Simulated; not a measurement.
# The cost of calculations on C2H8BNSi

C2H8BNSi (SMILES N[SiH]1BCC1) has 13 atoms, and is taken here as neutral and with spin multiplicity 1. A run at the CCSD(T)/def2-TZVPP level (278 basis functions) took 2.5 min, on 4 threads of an Arm Neoverse V2.

Neighbour distances include: Si–N 1.71 Å, Si–C 1.91 Å, B–Si 2.01 Å, C–C 1.55 Å. Single points, computed with an electronic-structure code. Each one ran with 4 threads of an Arm Neoverse V2.

| Method | Basis | Energy (hartree) | Correlation energy (hartree) | HOMO–LUMO gap (eV) | Dipole (D) | Wall time | Notes |
| --- | --- | --- | --- | --- | --- | --- | --- |
| LDA | def2-TZVPP (278 functions) | −447.50894 | – | 2.67 | – | 1.2 s |  |
| BLYP-D4 | def2-TZVPP (278 functions) | −450.10265 | – | 2.84 | – | 2.1 s |  |
| B97M-V | def2-TZVPP (278 functions) | −450.10345 | – | 3.33 | – | 9.0 s |  |
| r²SCAN-D4 | def2-TZVPP (278 functions) | −450.04668 | – | 3.35 | 1.18 | 4.5 s | also forces |
| HSE06-D4 | def2-TZVPP (278 functions) | −449.84162 | – | 4.22 | – | 2.9 s |  |
| PBE0-D4 | def2-TZVPP (278 functions) | −449.85881 | – | 5.00 | – | 2.7 s |  |
| r²SCANh-D4 | def2-TZVPP (278 functions) | −450.04001 | – | 4.15 | – | 4.6 s |  |
| PBE-QIDH | def2-TZVPP (278 functions) | −449.74228 | – | – | – | 5.5 s | 9 frozen orbitals |
| MP2 | def2-QZVPP (538 functions) | −449.35229 | −0.82504 | – | – | 24 s | 9 frozen orbitals |
| RPA@PBE | def2-TZVPP (278 functions) | −449.77867 | −1.32168 | – | – | 6.5 s | 9 frozen orbitals |
| CCSD(T) | def2-TZVPP (278 functions) | −449.36913 | −0.85844 | – | – | 2.5 min | 9 frozen orbitals |

On like hardware and at like settings, PBE-QIDH/def2-TZVPP took about 4.4 times as long as LDA/def2-TZVPP, RPA@PBE/def2-TZVPP about 5.2 times and CCSD(T)/def2-TZVPP about 120 times. No ratio to LDA/def2-TZVPP is drawn for r²SCAN-D4/def2-TZVPP or MP2/def2-QZVPP, since the runs differ in settings.

The CCSD(T)/def2-TZVPP run was launched with `dft run in.yaml --threads 4 --pin off --events-out ev --progress --plain --max-ram 10444MiB`.

Times are wall-clock times, each measured once on a host shared with other jobs, which makes it rough. The program was a development build of December 2026, and later builds may differ in speed. Unless noted, its times include a search for a lower state from other starts. Results belong to these settings; their convergence is not shown here.
